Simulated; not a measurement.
# The cost of calculations on C2H4ClN

C2H4ClN (SMILES N=CCCl) has 8 atoms, and is taken here as neutral and with spin multiplicity 1. A run at the CCSD(T)/def2-TZVPP level (191 basis functions) finished in 54 s, on 2 threads of an Arm Neoverse V1.

Neighbour distances include: C–Cl 1.77 Å, C–N 1.26 Å, C–C 1.50 Å, N–H 1.02 Å. Single points, run with an electronic-structure code. Each one ran with 2 threads of an Arm Neoverse V1.

| Method | Basis | Energy (hartree) | Correlation energy (hartree) | HOMO–LUMO gap (eV) | Dipole (D) | Wall time | Notes |
| --- | --- | --- | --- | --- | --- | --- | --- |
| BLYP-D4 | def2-TZVPP (191 functions) | −593.57284 | – | 4.96 | – | 1.9 s |  |
| revPBE-D4 | def2-TZVPP (191 functions) | −593.51325 | – | 4.98 | – | 1.9 s |  |
| B97M-V | def2-TZVPP (191 functions) | −593.48814 | – | 5.82 | – | 9.5 s |  |
| r²SCAN-D4 | def2-TZVPP (191 functions) | −593.50642 | – | 5.50 | 2.49 | 4.7 s | also forces |
| BHLYP-D4 | def2-TZVPP (191 functions) | −593.53723 | – | 10.41 | – | 2.7 s |  |
| HSE06-D4 | def2-TZVPP (191 functions) | −593.29379 | – | 6.85 | – | 2.9 s |  |
| PBE0-D4 | def2-TZVPP (191 functions) | −593.30924 | – | 7.65 | – | 2.6 s |  |
| PBE-QIDH | def2-TZVPP (191 functions) | −593.19965 | – | – | – | 4.8 s | 8 frozen orbitals |
| MP2 | def2-QZVPP (361 functions) | −592.85311 | −0.77818 | – | – | 17 s | 8 frozen orbitals |
| RPA@PBE | def2-TZVPP (191 functions) | −593.18885 | −1.17496 | – | – | 5.5 s | 8 frozen orbitals |
| CCSD(T) | def2-TZVPP (191 functions) | −592.84947 | −0.79338 | – | – | 54 s | 8 frozen orbitals |

With matching settings and hardware, PBE-QIDH/def2-TZVPP took about 2.5 times as long as BLYP-D4/def2-TZVPP, RPA@PBE/def2-TZVPP about 2.8 times and CCSD(T)/def2-TZVPP about 27 times. No ratio to BLYP-D4/def2-TZVPP is drawn for r²SCAN-D4/def2-TZVPP or MP2/def2-QZVPP, since the runs differ in settings.

The CCSD(T)/def2-TZVPP run was launched with `dft run in.yaml --threads 2 --pin off --events-out ev --progress --plain --max-ram 4352MiB`.

Each time is the wall time of a single run on a shared host, where other jobs can slow it. The times of the program are those of a development build of December 2026. Unless noted, its times include a search for a lower state from other starts. The results hold for the settings shown, and need not be converged.
